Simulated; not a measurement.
# Al35N35F at 3 levels of theory: results, times and hardware

The system is a supercell of composition Al35N35F with a charge of −1 per cell. A run at the HSE06 level (71 atoms, 1×1×1 shifted k mesh) finished in 48 s, on 8 threads of an Intel Xeon Platinum 8488C (Sapphire Rapids), building on an earlier run. Every run below took under a minute.

Cell: 71 atoms, edges of 9.389, 9.389 and 10.035 Å, angles of 90°, 90° and 120°, 10.79 Å³ per atom. Single points with forces, run with an electronic-structure code. Settings: no spin polarisation. Each one ran with 8 threads of an Intel Xeon Platinum 8488C (Sapphire Rapids).

| Method | Basis | k mesh | Gap (eV) | Largest force (eV/Å) | Wall time | Notes |
| --- | --- | --- | --- | --- | --- | --- |
| PBE | PAW (an earlier set), 420 eV | 2×2×2 shifted | 3.12 | 0.107 | 17 s | started from an earlier run; also populations and analysis of states |
| r²SCAN | PAW (an earlier set), 500 eV | 1×1×1 shifted | 3.97 | 0.230 | 9.3 s |  |
| HSE06 | PAW (an earlier set), 420 eV | 1×1×1 shifted | 4.73 | 0.259 | 48 s | started from an earlier run; also populations and analysis of states |

No ratio to PBE is drawn for r²SCAN or HSE06, since the runs differ in settings.

The HSE06 run was launched with `dft run input.yaml --threads 8 --pin off --max-ram 19783MiB --backend cpu --events-out ev --progress --plain --runs-dir out`.

Times are wall-clock times, each measured once on a shared host, where other jobs can slow it. The times of the program are those of a development build of December 2026. Gaps lie between the cell's highest filled and lowest empty level on the k mesh. The 1×1×1 mesh is coarse, and a denser one would cost more. The results hold for the settings shown, and need not be converged.
